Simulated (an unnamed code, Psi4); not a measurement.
# Timings for SiHI3: PBE and more

SiHI3 (SMILES I[SiH](I)I) has 5 atoms, and is taken here as neutral and with spin multiplicity 3, which need not be its ground state. A run at the MP3/def2-SVP level (101 basis functions) finished in Psi4.

Neighbour distances: Si–I 2.43 Å, Si–H 1.48 Å. Single points, computed with the unnamed code. Settings: def2-SVP (101 functions); unrestricted; core potential. Hardware for each run: 1 thread of an Arm Neoverse V2.

| Method | Energy (hartree) | Correlation energy (hartree) | Wall time | Notes |
| --- | --- | --- | --- | --- |
| PBE | −1182.88964 | – | 40 s |  |
| SVWN5 | −1180.69577 | – | 22 s |  |
| r²SCAN | −1183.39310 | – | 1.8 min |  |
| HF | −1179.31867 | – | 86 s |  |
| B3LYP | −1183.36130 | – | 70 s |  |
| PBE0 | −1182.98232 | – | 72 s |  |
| r²SCAN0 | −1183.30437 | – | 3.0 min |  |
| PBE-QIDH | −1182.00242 | – | 80 s | 17 frozen orbitals |
| MP2 | −1179.75562 | −0.43695 | 1.7 min | 17 frozen orbitals |
| RPA@PBE | −1180.01004 | −0.75133 | 89 s | 17 frozen orbitals |

No ratio to PBE is drawn for the higher levels, because of searches for a lower state.

The geometry is the same as above. Single points, run with Psi4 1.11. Settings: def2-SVP (101 functions); unrestricted; core potential.

| Method | Energy (hartree) | Correlation energy (hartree) | Dipole (D) | Notes |
| --- | --- | --- | --- | --- |
| BLYP | −1182.89535 | – | 0.11 | also forces |
| r²SCAN | −1183.39234 | – | 0.26 | also forces |
| HF | −1179.29862 | – | 0.57 |  |
| PBE0 | −1182.98233 | – | 0.25 | also forces |
| DSD-PBEP86 | −1181.28583 | – | – | 17 frozen orbitals; density fitting for correlation |
| MP2 | −1179.76316 | −0.46454 | – | 17 frozen orbitals |
| MP3 | −1179.78691 | −0.48829 | – | 17 frozen orbitals |

The MP3 run was launched with `python calc.py`.

Each time is the wall time of a single run on a host shared with other jobs, which makes it rough. The unnamed code was a development build of December 2026, and later builds may differ in speed. Unless noted, its times include a search for a lower state from other starts. Results belong to these settings; their convergence is not shown here.
